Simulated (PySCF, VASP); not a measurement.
# What G₀W₀@PBE0 cost for ZnNH2Br

The system is ZnNH2Br in a periodic box. A run at the G₀W₀@PBE0 level (5 atoms, 1×1×1 k mesh) took 22 s in PySCF, on 2 threads of an Intel Xeon at 2.7 GHz, building on an earlier run.

Cell: 5 atoms, edges of 13.000, 13.000 and 12.000 Å, angles of 90°. Single points, run with PySCF 2.14.0. Settings: Gaussian basis def2-svp (all-electron); a 1×1×1 k mesh; no spin polarisation; integrals read from an earlier run. Hardware for each run: 2 threads of an Intel Xeon at 2.7 GHz.

| Method | Gap (eV) | Correlation energy (eV/atom) | Wall time | Notes |
| --- | --- | --- | --- | --- |
| RPA@PBE | – | −5.645 | 44 s | 15 frozen bands; time includes a second solve with a finite-size correction |
| G₀W₀@PBE0 | 10.03 | – | 22 s | 15 frozen bands |

No ratio is drawn from the two times, because of a start from an earlier run. The 10.03 eV of G₀W₀@PBE0 is a quasiparticle gap; its starting point has 6.01 eV.

Cell: 5 atoms, edges of 13.000, 13.000 and 12.000 Å, angles of 90°. Its atoms' positions may differ from those above. Single points with forces and stress, run with VASP 6.6.1. Settings: a 1×1×1 k mesh; no spin polarisation. Hardware for each run: 1 MPI rank on an Intel Xeon Platinum 8259CL (Cascade Lake).

| Method | Basis | Gap (eV) | Largest force (eV/Å) | Notes |
| --- | --- | --- | --- | --- |
| PBE | PAW (Br, H, N, Zn), 520 eV | 4.05 | 0.407 | also fields on a grid |
| r²SCAN | PAW (Br, H_s, N_s, Zn), 400 eV | 4.61 | 0.728 |  |

The G₀W₀@PBE0 run was launched with `OMP_NUM_THREADS=2 python -u run.py > log`.

Each time is the wall time of a single run on a shared host, where other jobs can slow it. Gaps lie between the cell's highest filled and lowest empty level on the k mesh. The results hold for the settings shown, and need not be converged.
